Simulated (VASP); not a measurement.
Cd2P3Cl: results and run times by method

The system is a crystal of composition Cd2P3Cl. A relaxation of cell and atoms at the r²SCAN level (12 atoms, 5×5×4 k mesh) finished in 48 min in VASP, with 4 MPI ranks on an Intel Xeon Platinum 8259CL (Cascade Lake).

Starting cell: 12 atoms, space group C2/c, edges of 6.055, 6.055 and 7.594 Å, angles of 97°, 97° and 96.9°, 22.65 Å³ per atom. Relaxations of cell and atoms, run with VASP 6.6.1. Settings: no spin polarisation.

Method  Basis                    k mesh  Relaxed volume (Å³/atom)  Gap (eV)  Wall time  Hardware
PBEsol  PAW (Cd, Cl, P), 500 eV  4×4×4   22.01                     1.27      44 min     1 MPI rank, AMD EPYC (Zen 5)
r²SCAN  PAW (Cd, Cl, P), 600 eV  5×5×4   22.63                     1.60      48 min     4 MPI ranks, Intel Xeon Platinum 8259CL (Cascade Lake)

No ratio is drawn from the two times, since the runs differ in hardware and settings. The time of r²SCAN includes a first step with PBE, which took 4.8 min.

Each step of the r²SCAN run was launched with:
    mpirun -np 4 vasp_std > vasp.out

Times are wall-clock times, each measured once on a host shared with other jobs, which makes it rough. Gaps are read on the k mesh, which can miss the band edges. Results belong to these settings; their convergence is not shown here.
